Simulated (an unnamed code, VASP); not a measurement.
# How long does HSE06 take for RbCd?

The system is a crystal of composition RbCd. A run at the HSE06 level (2 atoms, 4×4×4 k mesh) finished in 13 min in VASP, with 1 MPI rank on an Intel Xeon (Emerald Rapids).

Cell: 2 atoms, space group Pm-3m, edges of 4.218 Å, angles of 90°, 37.53 Å³ per atom. Single points, computed with VASP 6.6.1. Settings: a 4×4×4 k mesh; no spin polarisation. Each one ran with 1 MPI rank on an Intel Xeon (Emerald Rapids).

| Method | Basis | Gap (eV) | Pressure (GPa) | Wall time |
| --- | --- | --- | --- | --- |
| r²SCAN | PAW (Cd, Rb_sv), 550 eV | none | 1.8 | 63 s |
| HSE06 | PAW (Cd, Rb_sv), 400 eV | none | 2.1 | 13 min |

No cost ratio is given, since the runs differ in settings. The times of r²SCAN and HSE06 include a first step with PBE, which took 16 s and 10 s.

Another cell: 2 atoms, space group Pm-3m, edges of 4.552 Å, angles of 90°, 47.15 Å³ per atom. Single points with forces, stress, bands on a path, DOS, Bader charges, populations and fields on a grid, run with the unnamed code. Settings: a 12×12×12 k mesh; no spin polarisation. Hardware for each run: 1 thread of an Arm Neoverse N1.

| Method | Basis | Gap (eV) | Pressure (GPa) |
| --- | --- | --- | --- |
| PBE | PAW, 420 eV | none | 0.0 |
| r²SCAN | PAW, 500 eV | none | −0.4 |

Each step of the HSE06 run was launched with `mpirun -np 1 vasp_std > vasp.out`.

Each time is the wall time of a single run on a shared host, where other jobs can slow it. Results belong to these settings; their convergence is not shown here.
